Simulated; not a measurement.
# Timings for C2H8B2Ca: HF and r²SCAN

C2H8B2Ca has 13 atoms, and is taken here as neutral and with spin multiplicity 1. A run at the r²SCAN-D4/def2-SVP level (120 basis functions) finished in 2.9 s, on 2 threads of an Arm Neoverse V2. Every run below took under ten seconds.

Neighbour distances include: Ca–C 2.36 to 2.78 Å, Ca–B 2.34 Å, B–C 1.47 to 1.65 Å, Ca–H 1.76 Å. Single points, run with an electronic-structure code. Each run used 2 threads of an Arm Neoverse V2.
- r²SCAN-D4 (def2-SVP, 120 functions; no search from other starts): 2.9 s; energy −807.93764 hartree
- HF (STO-3G, 41 functions): 0.18 s; energy −798.06109 hartree

No cost ratio is given, since the runs differ in settings.

The r²SCAN-D4/def2-SVP run was launched with `dft run input.yaml --threads 2 --pin off --max-ram 4350MiB --events-out events.jsonl --progress --plain --runs-dir runs`.

Times are wall-clock times, each measured once on a shared host, where other jobs can slow it. The times of the program are those of a development build of December 2026. Unless noted, its times include a search for a lower state from other starts. The results hold for the settings shown, and need not be converged.
